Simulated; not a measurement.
# Timings for SiH3BrF2: PBE, CCSD(T) and more

SiH3BrF2 has 7 atoms, and is taken here as neutral and with spin multiplicity 1. A run at the CCSD(T)/def2-TZVPP level (194 basis functions) took 93 s, on 4 threads of an Arm Neoverse V1.

Neighbour distances: Si–F 1.59 Å, Br–H 1.42 Å, Si–H 1.47 Å. No bond of normal length joins SiH2F2 and HBr, which come within 2.48 Å. The geometry need not be a minimum. Single points, computed with an electronic-structure code. Each one ran with 4 threads of an Arm Neoverse V1.

| Method | Basis | Energy (hartree) | Correlation energy (hartree) | HOMO–LUMO gap (eV) | Wall time | Notes |
| --- | --- | --- | --- | --- | --- | --- |
| BLYP-D4 | def2-TZVPP (194 functions) | −3065.38192 | – | – | 1.6 s |  |
| PBE-D4 | def2-TZVPP (194 functions) | −3064.63606 | – | – | 1.6 s |  |
| B97M-V | def2-TZVPP (194 functions) | −3064.75902 | – | – | 6.5 s |  |
| r²SCAN-D4 | def2-TZVPP (194 functions) | −3065.24578 | – | – | 3.2 s |  |
| HF | STO-3G (40 functions) | −3028.09780 | – | – | 0.15 s |  |
| B3LYP-D4 | def2-TZVPP (194 functions) | −3065.43124 | – | – | 2.0 s |  |
| PBE0-D4 | def2-TZVPP (194 functions) | −3064.75647 | – | 8.73 | 4.1 s |  |
| ωB97M-V | def2-TZVPP (194 functions) | −3065.15004 | – | – | 7.5 s |  |
| B2PLYP | def2-TZVPP (194 functions) | −3064.76389 | – | – | 4.2 s | 16 frozen orbitals |
| MP2 | def2-QZVPP (363 functions) | −3063.57754 | −1.29198 | – | 17 s | 16 frozen orbitals |
| RPA@PBE | def2-TZVPP (194 functions) | −3063.57333 | −1.41431 | – | 3.7 s | 16 frozen orbitals |
| CCSD(T) | def2-TZVPP (194 functions) | −3063.18084 | −0.96444 | – | 93 s | 16 frozen orbitals |

With matching settings and hardware, B2PLYP/def2-TZVPP took about 2.7 times as long as PBE-D4/def2-TZVPP, RPA@PBE/def2-TZVPP about 2.4 times and CCSD(T)/def2-TZVPP about 59 times. No ratio to PBE-D4/def2-TZVPP is drawn for MP2/def2-QZVPP, since the runs differ in settings.

The CCSD(T)/def2-TZVPP run was launched with `dft run in.yaml --threads 4 --pin off --events-out ev --progress --plain --max-ram 9574MiB`.

Times are wall-clock times, each measured once on a host shared with other jobs, which makes it rough. The program was a development build of December 2026, and later builds may differ in speed. Unless noted, its times include a search for a lower state from other starts. The results hold for the settings shown, and need not be converged.
